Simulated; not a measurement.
# C6H14N4Si at 3 levels of theory: results, times and hardware

C6H14N4Si has 25 atoms, and is taken here with a charge of +1 and with spin multiplicity 2. A run at the PBE0-D4/def2-TZVP level (431 basis functions) took 44 s, on 4 threads of an AMD EPYC 7B13 (Zen 3).

Neighbour distances: Si–N 1.88 to 2.15 Å, C–N 1.31 to 1.43 Å, C–H 1.10 to 1.11 Å. Single points, run with an electronic-structure code. Settings: def2-TZVP (431 functions); unrestricted; no search from other starts. Each one ran with 4 threads of an AMD EPYC 7B13 (Zen 3).

| Method | Energy (hartree) | Wall time | Notes |
| --- | --- | --- | --- |
| BLYP-D4 | −745.36811 | 15 s | started from an earlier run |
| PBE-D4 | −744.80674 | 14 s | started from an earlier run |
| PBE0-D4 | −744.85823 | 44 s |  |

No ratio to PBE-D4 is drawn for PBE0-D4, since the runs differ in settings.

The PBE0-D4 run was launched with `dft run in.yaml --threads 4 --pin off --events-out ev --progress --plain --max-ram 6963MiB`.

Each time is the wall time of a single run on a host shared with other jobs, which makes it rough. The times of the program are those of a development build of December 2026. The results hold for the settings shown, and need not be converged.
